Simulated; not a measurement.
# How long does B3LYP take for BNH3Cl?

BNH3Cl has 6 atoms, and is taken here as neutral and with spin multiplicity 1. A geometry optimisation at the B3LYP/6-31G* level (55 basis functions) needed 39 s, on 1 thread of an Arm Neoverse V1. Every run below took under a minute.

Neighbour distances at the start: B–N 1.38 Å, Cl–H 1.34 Å, N–H 1.02 Å. No bond of normal length joins BNH2 and HCl, which come within 2.38 Å. Geometry optimisation, run with an electronic-structure code. Settings: 6-31G* (55 functions). B3LYP took 39 s on 1 thread of an Arm Neoverse V1. Result: energy −541.69068 hartree, dipole 3.06 D.

Neighbour distances at the start: B–N 1.38 Å, Cl–H 1.35 Å, N–H 1.03 Å. No bond of normal length joins BNH2 and HCl, which come within 2.38 Å. Geometry optimisation, computed with an electronic-structure code. Settings: def2-SVP (61 functions). PBE took 28 s on 1 thread of an Arm Neoverse V1. Result: energy −541.18538 hartree, dipole 2.80 D.

The B3LYP/6-31G* run was launched with `dft run input.yaml --threads 1 --pin off --max-ram 2048MiB --backend cpu --events-out ev --progress --plain --runs-dir out`.

Each time is the wall time of a single run on a shared host, where other jobs can slow it. The program was a development build of December 2026, and later builds may differ in speed. Unless noted, its times include a search for a lower state from other starts. Results belong to these settings; their convergence is not shown here.
